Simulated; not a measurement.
Timings for Ge127P: r²SCAN and HSE06

The system is a supercell of composition Ge127P with a charge of −1 per cell. A run at the HSE06 level (128 atoms, 1×1×1 shifted k mesh) finished in 4.0 min, on one NVIDIA GB200 GPU and 8 threads of an Arm Neoverse V2.

Cell: 128 atoms, edges of 16.053 Å, angles of 60°, 22.85 Å³ per atom. Single points with forces, populations and analysis of states, run with an electronic-structure code. Settings: a 1×1×1 shifted k mesh; no spin polarisation; symmetry off. Each one ran with one NVIDIA GB200 GPU and 8 threads of an Arm Neoverse V2.

Method  Basis        Gap (eV)  Largest force (eV/Å)  Wall time
r²SCAN  PAW, 500 eV  0.27      0.053                 15 s
HSE06   PAW, 420 eV  –         0.070                 4.0 min

No cost ratio is given, since the runs differ in settings. At one k point in this cell, the results of HSE06 may be off.

The HSE06 run was launched with:
    dft run in.yaml --threads 8 --pin off --max-ram 118750MiB --runs-dir r --events-out ev --progress --plain --backend cuda --devices 0, --max-vram 170GiB

Times are wall-clock times, each measured once on a shared host, where other jobs can slow it. Other jobs may have used the GPU too. The program was a development build of December 2026, and later builds may differ in speed. Gaps lie between the cell's highest filled and lowest empty level on the k mesh. Results belong to these settings; their convergence is not shown here.
